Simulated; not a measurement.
# How long does CCSD(T) take for CB2O?

CB2O (SMILES [C+]#[B-]B=O) has 4 atoms, and is taken here as neutral and with spin multiplicity 3, which need not be its ground state. A run at the CCSD(T)/def2-TZVPP level (124 basis functions) finished in 41 s, on 1 thread of an Intel Xeon 6975P-C (Granite Rapids). Every run below took under a minute.

Neighbour distances: B–O 1.20 Å, B–C 1.45 Å, B–B 1.64 Å. Single points, computed with an electronic-structure code. Settings: unrestricted. Hardware for each run: 1 thread of an Intel Xeon 6975P-C (Granite Rapids).

| Method | Basis | Energy (hartree) | Correlation energy (hartree) | Dipole (D) | Wall time | Notes |
| --- | --- | --- | --- | --- | --- | --- |
| PBE0 | def2-TZVPD (151 functions) | −162.71370 | – | 0.69 | 8.7 s | also forces |
| CCSD(T) | def2-TZVPP (124 functions) | −162.55937 | −0.52961 | – | 41 s | 4 frozen orbitals |

No cost ratio is given, since the runs differ in settings. ⟨S²⟩ of the unrestricted determinant reaches 2.49, against 2.00 for a pure spin state. The T1 diagnostic reaches 0.085, so coupled cluster is less dependable here than usual.

The CCSD(T)/def2-TZVPP run was launched with `dft run input.yaml --threads 1 --pin off --max-ram 2610MiB --events-out events.jsonl --progress --plain --runs-dir runs`.

Each time is the wall time of a single run on a host shared with other jobs, which makes it rough. The times of the program are those of a development build of December 2026. Unless noted, its times include a search for a lower state from other starts. Results belong to these settings; their convergence is not shown here.
